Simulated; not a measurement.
# What PBE and r²SCAN cost for CsKMg14O15

The system is a periodic cell of composition CsKMg14O15. A run at the r²SCAN level (31 atoms, 6×4×4 k mesh) needed 5.6 min, on 4 threads of an Arm Neoverse N1. Every run below took under ten minutes.

Cell: 31 atoms, space group Pmm2, edges of 4.209, 8.536 and 9.990 Å, angles of 90°, 11.58 Å³ per atom. Single point with forces, stress and populations, computed with an electronic-structure code. Settings: plane waves to 420 eV with PAW; a 6×4×4 k mesh; no spin polarisation. PBE took 2.3 min on 4 threads of an Arm Neoverse N1. Result: gap 2.22 eV, pressure −0.1 GPa, largest force 0.139 eV/Å.

Another cell: 31 atoms, space group Pmm2, edges of 4.215, 8.919 and 10.768 Å, angles of 90°, 13.06 Å³ per atom. Single point with forces, stress, populations and fields on a grid, computed with an electronic-structure code. Settings: plane waves to 500 eV with PAW; a 6×4×4 k mesh; no spin polarisation. r²SCAN took 5.6 min on 4 threads of an Arm Neoverse N1. Result: gap 1.75 eV, pressure −14.0 GPa, largest force 1.210 eV/Å.

The forces show that the atoms are well away from equilibrium.

The r²SCAN run was launched with `dft run input.yaml --threads 4 --pin off --max-ram 7168MiB --backend cpu --events-out ev --progress --plain --runs-dir out`.

Times are wall-clock times, each measured once on a shared host, where other jobs can slow it. The program was a development build of December 2026, and later builds may differ in speed. Gaps are read on the k mesh, which can miss the band edges. Results belong to these settings; their convergence is not shown here.
